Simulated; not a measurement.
# CH6NOSb: results and run times by method

CH6NOSb (SMILES [CH3][Sb]([NH2])[OH]) has 10 atoms, and is taken here as neutral and with spin multiplicity 3, which need not be its ground state. A run at the revPBE0-D3(BJ)/def2-TZVPP level (227 basis functions) needed 9.5 s, on 4 threads of an Arm Neoverse V1. Every run below took under ten seconds.

Neighbour distances include: Sb–O 1.97 Å, Sb–N 2.01 Å, C–Sb 2.14 Å, O–H 0.96 Å. Single point, computed with an electronic-structure code. Settings: def2-TZVPP (227 functions); unrestricted; core potential. revPBE0-D3(BJ) took 9.5 s on 4 threads of an Arm Neoverse V1. Result: energy −411.86567 hartree.

Another geometry was used too. Neighbour distances include: Sb–O 2.00 Å, Sb–N 2.02 Å, C–Sb 2.15 Å, O–H 0.96 Å. Single point, computed with an electronic-structure code. Settings: def2-SVP (98 functions); unrestricted; no search from other starts; core potential. r²SCAN-D4 took 2.2 s on 2 threads of an Intel Xeon 6975P-C (Granite Rapids). Result: energy −411.64927 hartree.

The revPBE0-D3(BJ)/def2-TZVPP run was launched with `dft run in.yaml --threads 4 --pin off --events-out ev --progress --plain --max-ram 10444MiB`.

Each time is the wall time of a single run on a host shared with other jobs, which makes it rough. The program was a development build of December 2026, and later builds may differ in speed. Unless noted, its times include a search for a lower state from other starts. Results belong to these settings; their convergence is not shown here.
